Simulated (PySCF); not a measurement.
# C5H3NNa at 2 levels of theory: results, times and hardware

C5H3NNa has 10 atoms, and is taken here with a charge of +1 and with spin multiplicity 1. A run at the B3LYP-D3(BJ)/def2-TZVP level (236 basis functions) took 7.2 s in PySCF, on 1 thread of an Intel Xeon 6975P-C (Granite Rapids). Every run below took under ten seconds.

Neighbour distances: Na–N 2.21 Å, C–N 1.17 Å, C–C 1.33 to 1.41 Å, C–H 1.09 Å. NMR calculation, computed with PySCF 2.14.0 (with in-house routines). Settings: pcSseg-1 (133 functions); density fitting. PBE0 took 6.8 s on 1 thread of an Intel Xeon 6975P-C (Granite Rapids). Result: mean C shielding 58.4 ppm, mean H shielding 23.79 ppm, HOMO–LUMO gap 5.62 eV.

The geometry is the same as above. Single point, computed with PySCF 2.14.0 (with in-house routines). Settings: def2-TZVP (236 functions); density fitting. B3LYP-D3(BJ) took 7.2 s on 1 thread of an Intel Xeon 6975P-C (Granite Rapids). Result: energy −409.22661 hartree, HOMO–LUMO gap 4.97 eV.

Each time is the wall time of a single run on a shared host, where other jobs can slow it. The results hold for the settings shown, and need not be converged.
